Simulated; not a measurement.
# What PBE and PBE0 cost for CGe4

CGe4 has 5 atoms, and is taken here with a charge of −1 and with spin multiplicity 2. A run at the PBE0-D4/def2-TZVPD level (253 basis functions) finished in 41 s, on 4 threads of an Arm Neoverse V2. Every run below took under five minutes.

Neighbour distances: Ge–Ge 2.55 Å, Ge–C 1.96 Å. Single points, run with an electronic-structure code. Settings: def2-TZVPD (253 functions); unrestricted; no search from other starts. Each one ran with 4 threads of an Arm Neoverse V2.

| Method | Energy (hartree) | Wall time | Notes |
| --- | --- | --- | --- |
| PBE-D4 | −8344.90543 | 18 s | started from an earlier run |
| r²SCAN-D4 | −8346.12246 | 72 s | started from an earlier run |
| PBE0-D4 | −8345.09240 | 41 s |  |

No ratio to PBE-D4 is drawn for r²SCAN-D4 or PBE0-D4, because of different settings or a start from an earlier run. The highest filled level lies above zero in at least one run, where the extra charge is then held only by the finite basis.

The PBE0-D4 run was launched with `dft run in.yaml --threads 4 --pin off --events-out ev --progress --plain --max-ram 4787MiB`.

Times are wall-clock times, each measured once on a shared host, where other jobs can slow it. The program was a development build of December 2026, and later builds may differ in speed. Results belong to these settings; their convergence is not shown here.
